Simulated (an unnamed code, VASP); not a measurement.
# The cost of calculations on WS2

The system is a crystal of composition WS2. A relaxation of cell and atoms at the r²SCAN+rVV10 level (6 atoms, 4×4×8 k mesh) took 64 min in VASP, with 1 MPI rank on an Intel Xeon.

Starting cell: 6 atoms, space group Pnnm, edges of 5.266, 5.970 and 3.110 Å, angles of 90°, 16.29 Å³ per atom. Relaxation of cell and atoms, computed with VASP 6.6.1. Settings: plane waves to 600 eV with PAW (S, W_sv); a 4×4×8 k mesh; no spin polarisation. r²SCAN+rVV10 took 64 min with 1 MPI rank on an Intel Xeon. Result: relaxed volume 17.03 Å³/atom, no gap.

The time of r²SCAN+rVV10 includes a first step with PBE, which took 2.1 min.

Starting cell: 6 atoms, space group P1, edges of 5.285, 6.011 and 3.088 Å, angles of 90.2°, 90.5° and 90.3°, 16.35 Å³ per atom. Relaxation of cell and atoms, computed with the unnamed code. Settings: plane waves to 420 eV with PAW; a 4×4×6 k mesh; no spin polarisation; PBEsol. Result: relaxed volume 16.32 Å³/atom, no gap.

Each step of the r²SCAN+rVV10 run was launched with `mpirun -np 1 vasp_std > vasp.out`.

Times are wall-clock times, each measured once on a host shared with other jobs, which makes it rough. The unnamed code was a development build of December 2026. Results belong to these settings; their convergence is not shown here.
